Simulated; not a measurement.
# Timings for Y2F3: PBE and r²SCAN

The system is a crystal of composition Y2F3. A run at the r²SCAN level (10 atoms, 6×6×6 k mesh) took 47 s, on 1 thread of an Arm Neoverse V2. Every run below took under five minutes.

Cell: 10 atoms, space group P4_2/mcm, edges of 5.600, 5.600 and 5.244 Å, angles of 90°, 16.44 Å³ per atom. Single points with forces and stress, run with an electronic-structure code. Settings: a 6×6×6 k mesh; no spin polarisation. Each one ran with 1 thread of an Arm Neoverse V2.
- PBE (plane waves to 420 eV with PAW; also bands on a path, DOS, Bader charges, populations and fields on a grid): 2.8 min; no gap, pressure 0.0 GPa, largest force 0.000 eV/Å
- r²SCAN (plane waves to 500 eV with PAW): 47 s; no gap, pressure −2.3 GPa, largest force 0.132 eV/Å

No ratio is drawn from the two times, since the runs differ in settings.

The r²SCAN run was launched with `dft run input.yaml --threads 1 --pin off --max-ram 2560MiB --backend cpu --events-out ev --progress --plain --runs-dir out`.

Each time is the wall time of a single run on a host shared with other jobs, which makes it rough. The program was a development build of December 2026, and later builds may differ in speed. Results belong to these settings; their convergence is not shown here.
